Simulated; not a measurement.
The cost of calculations on C2H5BClGa

C2H5BClGa has 10 atoms, and is taken here as neutral and with spin multiplicity 1. A run at the r²SCAN-D4/def2-SVP level (117 basis functions) finished in 2.8 s, on 2 threads of an Arm Neoverse V1.

Neighbour distances include: Ga–Cl 2.67 Å, Ga–C 2.31 Å, C–Cl 1.79 Å, B–C 1.48 to 1.62 Å. Single points, computed with an electronic-structure code. Hardware for each run: 2 threads of an Arm Neoverse V1.

Method     Basis                     Energy (hartree)  Wall time  Notes
r²SCAN-D4  def2-SVP (117 functions)  −2488.54393       2.8 s      no search from other starts
HF         STO-3G (47 functions)     −2457.49560       1.6 s

No cost ratio is given, since the runs differ in settings.

The r²SCAN-D4/def2-SVP run was launched with:
    dft run input.yaml --threads 2 --pin off --max-ram 4350MiB --events-out events.jsonl --progress --plain --runs-dir runs

Each time is the wall time of a single run on a host shared with other jobs, which makes it rough. The program was a development build of December 2026, and later builds may differ in speed. Unless noted, its times include a search for a lower state from other starts. Results belong to these settings; their convergence is not shown here.
